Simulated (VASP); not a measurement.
# What PBE and r²SCAN cost for W4C5

The system is a slab of composition W4C5. A run at the r²SCAN level (9 atoms, 12×12×1 k mesh) finished in 11 min in VASP, with 1 MPI rank on an Intel Xeon 6975P-C (Granite Rapids).

Cell: 9 atoms, edges of 2.922, 2.922 and 26.388 Å, angles of 90°, 90° and 120°. Single points with forces and stress, run with VASP 6.6.1. Settings: plane waves to 520 eV with PAW (C, W_sv); a 12×12×1 k mesh; no spin polarisation.

| Method | Gap (eV) | Largest force (eV/Å) | Wall time | Hardware | Notes |
| --- | --- | --- | --- | --- | --- |
| LDA | none | 5.324 | 4.7 min | 1 MPI rank, AMD EPYC 9R45 (Zen 5) |  |
| PBE | none | 5.574 | 4.8 min | 1 MPI rank, AMD EPYC 9R45 (Zen 5) |  |
| r²SCAN | none | 5.870 | 11 min | 1 MPI rank, Intel Xeon 6975P-C (Granite Rapids) | also fields on a grid |

No ratio to PBE is drawn for r²SCAN, since the runs differ in hardware and settings. The forces show that the atoms are well away from equilibrium. The time of r²SCAN includes a first step with PBE, which took 2.2 min. A busy host probably lengthened the run of r²SCAN.

Each step of the r²SCAN run was launched with `mpirun -np 1 vasp_std > vasp.out`.

Times are wall-clock times, each measured once on a host shared with other jobs, which makes it rough. The results hold for the settings shown, and need not be converged.
